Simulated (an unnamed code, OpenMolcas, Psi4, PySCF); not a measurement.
# Timings for CH2NSn: PBE, CCSD(T) and more

CH2NSn has 5 atoms, and is taken here with a charge of −1 and with spin multiplicity 1. A run at the CCSD(T)/def2-SVPD level (88 basis functions) finished in 22 s in the unnamed code, on 1 thread of an Arm Neoverse V2.

Neighbour distances: Sn–C 2.12 Å, C–N 1.15 Å, Sn–H 1.71 Å. Single points, run with the unnamed code. Settings: def2-SVPD (88 functions); core potential. Each one ran with 1 thread of an Arm Neoverse V2.

| Method | Energy (hartree) | Correlation energy (hartree) | HOMO–LUMO gap (eV) | Wall time | Notes |
| --- | --- | --- | --- | --- | --- |
| PBE | −308.17488 | – | 2.75 | 4.8 s |  |
| SVWN5 | −307.15601 | – | 2.79 | 3.6 s |  |
| r²SCAN | −308.31532 | – | 3.47 | 9.6 s |  |
| HF | −306.75004 | – | 7.45 | 2.5 s |  |
| B3LYP | −308.37179 | – | 3.75 | 6.0 s |  |
| HSE06 | −308.17720 | – | 3.43 | 6.9 s |  |
| ωB97M-V | −308.21249 | – | 6.86 | 52 s |  |
| B2PLYP | −307.93094 | – | – | 9.3 s | 6 frozen orbitals |
| MP2 | −307.16740 | −0.41736 | – | 3.0 s | 6 frozen orbitals |
| RPA@PBE | −307.38767 | −0.67307 | – | 10 s | 6 frozen orbitals |
| CCSD(T) | −307.21052 | −0.46048 | – | 22 s | 6 frozen orbitals |

With matching settings and hardware, B2PLYP took about 1.9 times as long as PBE, MP2 about 0.61 times and RPA@PBE about 2.1 times. A ratio under one can come from fewer iterations or a quieter host. No ratio to PBE is drawn for CCSD(T), since the runs differ in settings. The highest filled level lies above zero in at least one run, where the extra charge is then held only by the finite basis. MP2 gives 91 % of the correlation energy of CCSD(T).

The geometry is the same as above. Single points, computed with Psi4 1.11. Settings: def2-SVPD (88 functions); core potential.

| Method | Energy (hartree) | Correlation energy (hartree) | HOMO–LUMO gap (eV) | Hardware | Notes |
| --- | --- | --- | --- | --- | --- |
| BLYP | −308.21457 | – | 2.64 | 1 thread, AMD EPYC 7R43 (Zen 3) |  |
| r²SCAN | −308.31546 | – | 3.47 | 1 thread, AMD EPYC 7R43 (Zen 3) |  |
| HF | −306.75004 | – | 7.45 | 1 thread, AMD EPYC 7R43 (Zen 3) | also forces |
| ωB97M-V | −308.21251 | – | 6.86 | 1 thread, AMD EPYC 7R43 (Zen 3) |  |
| DSD-PBEP86 | −307.64820 | – | – | 1 thread, Intel Xeon 6975P-C (Granite Rapids) | 6 frozen orbitals; density fitting for correlation |
| MP2 | −307.16740 | −0.41736 | – | 1 thread, AMD EPYC 7R43 (Zen 3) | 6 frozen orbitals |
| MP3 | −307.18076 | −0.43071 | – | 1 thread, Intel Xeon 6975P-C (Granite Rapids) | 6 frozen orbitals |
| CCSD | −307.19082 | −0.44077 | – | 1 thread, Intel Xeon at 2.5 GHz (Skylake/Cascade Lake) | 6 frozen orbitals |

The highest filled level lies above zero in at least one run, where the extra charge is then held only by the finite basis. MP2 gives 95 % of the correlation energy of CCSD.

The geometry is the same as above. Single points, computed with PySCF 2.14.0. Settings: def2-SVPD (88 functions); core potential. Each one ran with 1 thread of an Arm Neoverse V1.

| Method | Energy (hartree) | Correlation energy (hartree) | HOMO–LUMO gap (eV) | Notes |
| --- | --- | --- | --- | --- |
| PBE | −308.17488 | – | 2.75 |  |
| r²SCAN | −308.31531 | – | 3.47 |  |
| PBE0 | −308.18388 | – | 4.12 |  |
| B2PLYP | −307.93094 | – | – | 6 frozen orbitals |
| CCSD(T) | −307.21052 | −0.46048 | – | 6 frozen orbitals |

The highest filled level lies above zero in at least one run, where the extra charge is then held only by the finite basis.

The geometry is the same as above. Single points, run with OpenMolcas 26.06. Settings: def2-SVPD (88 functions); core potential. Each one ran with 1 thread of an Intel Xeon 6975P-C (Granite Rapids).

| Method | Energy (hartree) | Correlation energy (hartree) | HOMO–LUMO gap (eV) | Notes |
| --- | --- | --- | --- | --- |
| PBE | −308.17487 | – | 2.75 |  |
| r²SCAN | −308.31525 | – | 3.47 |  |
| HF | −306.75004 | – | 7.45 |  |
| B3LYP | −308.37178 | – | 3.75 |  |
| B2PLYP | −307.93093 | – | – | 6 frozen orbitals |
| MP2 | −307.16740 | −0.41736 | – | 6 frozen orbitals |
| CCSD(T) | −307.21052 | −0.46048 | – | 6 frozen orbitals |

The highest filled level lies above zero in at least one run, where the extra charge is then held only by the finite basis. MP2 gives 91 % of the correlation energy of CCSD(T).

The CCSD(T) (unnamed code) run was launched with `dft run run.yaml --threads 1 --pin off --max-ram 3480MiB --events-out events.jsonl --progress --plain --runs-dir runs`.

Times are wall-clock times, each measured once on a shared host, where other jobs can slow it. The unnamed code was a development build of December 2026, and later builds may differ in speed. Unless noted, its times include a search for a lower state from other starts. Results belong to these settings; their convergence is not shown here.
